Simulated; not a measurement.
How long does HSE06 take for BSi48C47?

The system is a supercell of composition BSi48C47 with a charge of −1 per cell. A run at the HSE06 level (96 atoms, 1×1×1 shifted k mesh) needed 29 s, on one NVIDIA H100 GPU and 4 threads of an AMD EPYC 7R13 (Zen 3), building on an earlier run.

Cell: 96 atoms, edges of 10.718, 10.718 and 10.129 Å, angles of 90°, 90° and 120°, 10.50 Å³ per atom. Single points with forces, run with an electronic-structure code. Settings: no spin polarisation. Each one ran with one NVIDIA H100 GPU and 4 threads of an AMD EPYC 7R13 (Zen 3).

Method  Basis                         k mesh         Gap (eV)  Largest force (eV/Å)  Wall time  Notes
PBE     PAW (an earlier set), 420 eV  2×2×2 shifted  2.45      0.027                 16 s       started from an earlier run; also populations and analysis of states
r²SCAN  PAW (an earlier set), 500 eV  1×1×1 shifted  3.08      0.033                 7.7 s
HSE06   PAW (an earlier set), 420 eV  1×1×1 shifted  3.64      0.053                 29 s       started from an earlier run; also populations and analysis of states

No ratio to PBE is drawn for r²SCAN or HSE06, since the runs differ in settings.

Times are wall-clock times, each measured once on a host shared with other jobs, which makes it rough. Other jobs may have used the GPU too. The times of the program are those of a development build of December 2026. Gaps lie between the cell's highest filled and lowest empty level on the k mesh. Results belong to these settings; their convergence is not shown here.
